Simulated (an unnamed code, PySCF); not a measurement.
# How long does CCSD(T) take for C5H8Si?

C5H8Si (SMILES CC1=CC=C[SiH2]1) has 14 atoms, and is taken here as neutral and with spin multiplicity 1. A run at the CCSD(T)/def2-SVP level (128 basis functions) finished in 12 s in the unnamed code, on 2 threads of an Intel Xeon 6975P-C (Granite Rapids).

Neighbour distances: Si–C 1.87 to 1.89 Å, C–C 1.35 to 1.49 Å, Si–H 1.50 Å, C–H 1.09 to 1.10 Å. NMR calculations, computed with PySCF 2.14.0 (with in-house routines). Settings: pcSseg-1 (149 functions); density fitting. Each one ran with 1 thread of an Arm Neoverse N1.

| Method | Mean C shielding (ppm) | Mean H shielding (ppm) | HOMO–LUMO gap (eV) |
| --- | --- | --- | --- |
| B97-D | 62.3 | 27.03 | 3.24 |
| PBE | 59.0 | 26.72 | 3.22 |
| B3LYP | 56.7 | 27.01 | 4.71 |
| PBE0 | 62.0 | 26.81 | 5.10 |
| ωB97X-D | 61.9 | 26.97 | 8.65 |

Another geometry was used too. Neighbour distances: Si–C 1.88 to 1.90 Å, C–C 1.35 to 1.50 Å, Si–H 1.49 Å, C–H 1.09 to 1.10 Å. Single points, run with the unnamed code. Each one ran with 2 threads of an Intel Xeon 6975P-C (Granite Rapids).

| Method | Basis | Energy (hartree) | Correlation energy (hartree) | Wall time | Notes |
| --- | --- | --- | --- | --- | --- |
| MP2 | def2-TZVPP (309 functions) | −483.90351 | −0.92771 | 12 s | 10 frozen orbitals |
| CCSD(T) | def2-SVP (128 functions) | −483.51878 | −0.85638 | 12 s | 10 frozen orbitals |

No cost ratio is given, since the runs differ in settings.

Another geometry was used too. Neighbour distances: Si–C 1.88 to 1.90 Å, C–C 1.34 to 1.49 Å, Si–H 1.46 Å, C–H 1.08 to 1.09 Å. Single point, computed with the unnamed code. Settings: def2-SVP (128 functions); no search from other starts. r²SCAN-D4 took 2.1 s on 2 threads of an Intel Xeon 6975P-C (Granite Rapids). Result: energy −484.41737 hartree, HOMO–LUMO gap 3.45 eV.

The CCSD(T)/def2-SVP run was launched with `dft run input.yaml --threads 2 --pin off --max-ram 5220MiB --events-out events.jsonl --progress --plain --runs-dir runs`.

Each time is the wall time of a single run on a shared host, where other jobs can slow it. The times of the unnamed code are those of a development build of December 2026. Unless noted, its times include a search for a lower state from other starts. Results belong to these settings; their convergence is not shown here.
